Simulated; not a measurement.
The cost of calculations on C3H10BP

C3H10BP (SMILES [BH3-][PH+]1CCC1) has 15 atoms, and is taken here as neutral and with spin multiplicity 1. A run at the ωB97X/aug-cc-pVTZ level (464 basis functions) needed 29 s, on 4 threads of an Arm Neoverse V2. Every run below took under a minute.

Neighbour distances include: C–P 1.86 Å, B–P 1.92 Å, C–C 1.54 Å, P–H 1.40 Å. Single points, computed with an electronic-structure code. Hardware for each run: 2 threads of an Intel Xeon at 2.7 GHz.

Method     Basis                     Energy (hartree)  Wall time  Notes
r²SCAN-D4  def2-SVP (124 functions)  −486.17214        2.1 s      no search from other starts
HF         STO-3G (39 functions)     −479.32438        0.29 s

No ratio is drawn from the two times, since the runs differ in settings.

Neighbour distances include: C–P 1.86 Å, B–P 1.92 Å, C–C 1.54 Å, P–H 1.40 Å. Single point with forces, computed with an electronic-structure code. Settings: aug-cc-pVTZ (464 functions). ωB97X took 29 s on 4 threads of an Arm Neoverse V2. Result: energy −486.53323 hartree, HOMO–LUMO gap 11.21 eV, dipole 4.98 D.

The ωB97X/aug-cc-pVTZ run was launched with:
    dft run input.yaml --threads 4 --pin off --max-ram 10800MiB --backend cpu --events-out ev --progress --plain --runs-dir out

Times are wall-clock times, each measured once on a host shared with other jobs, which makes it rough. The times of the program are those of a development build of December 2026. Unless noted, its times include a search for a lower state from other starts. The results hold for the settings shown, and need not be converged.
